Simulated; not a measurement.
# C2H8BNNa at 3 levels of theory: results, times and hardware

C2H8BNNa has 13 atoms, and is taken here with a charge of +1 and with spin multiplicity 1. A run at the CCSD(T)/def2-SVP level (111 basis functions) needed 14 s, on 2 threads of an Arm Neoverse V1. Every run below took under a minute.

Neighbour distances include: Na–C 2.74 Å, Na–B 3.00 Å, C–C 1.53 Å, B–N 1.38 Å. Single points, computed with an electronic-structure code. Each run used 2 threads of an Arm Neoverse V1.

| Method | Basis | Energy (hartree) | Correlation energy (hartree) | HOMO–LUMO gap (eV) | Wall time | Notes |
| --- | --- | --- | --- | --- | --- | --- |
| PBE0 | def2-TZVPD (255 functions) | −322.54622 | – | 6.91 | 10 s | also forces |
| MP2 | def2-TZVPP (268 functions) | −322.17144 | −0.83817 | – | 6.9 s | 5 frozen orbitals |
| CCSD(T) | def2-SVP (111 functions) | −321.72345 | −0.62433 | – | 14 s | 5 frozen orbitals |

No ratio to PBE0/def2-TZVPD is drawn for MP2/def2-TZVPP or CCSD(T)/def2-SVP, since the runs differ in settings.

The CCSD(T)/def2-SVP run was launched with `dft run input.yaml --threads 2 --pin off --max-ram 4350MiB --events-out events.jsonl --progress --plain --runs-dir runs`.

Times are wall-clock times, each measured once on a host shared with other jobs, which makes it rough. The times of the program are those of a development build of December 2026. Unless noted, its times include a search for a lower state from other starts. The results hold for the settings shown, and need not be converged.
